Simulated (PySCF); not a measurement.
# LrOF: results and run times by method

LrOF has 3 atoms, and is taken here as neutral and with spin multiplicity 1. A run at the CAM-B3LYP level (115 basis functions) finished in 8.8 s in PySCF, on 2 threads of an Arm Neoverse V1, building on an earlier run.

Neighbour distances: Lr–F 2.00 Å, Lr–O 1.84 Å. Single points with forces, run with PySCF 2.14.0. Settings: Lr Stuttgart RSC 1997 with ECP60, O def2-SVP, F def2-SVP (115 functions); density fitting; started from an earlier run. Each run used 2 threads of an Arm Neoverse V1.
- CAM-B3LYP: 8.8 s; energy −1183.55480 hartree, HOMO–LUMO gap 5.80 eV, dipole 7.83 D
- ωB97X: 8.8 s; energy −1183.74279 hartree, HOMO–LUMO gap 7.92 eV, dipole 8.14 D

No cost ratio is given, because of a start from an earlier run.

The CAM-B3LYP run was launched with `OMP_NUM_THREADS=2 python run.py`.

Times are wall-clock times, each measured once on a host shared with other jobs, which makes it rough. Results belong to these settings; their convergence is not shown here.
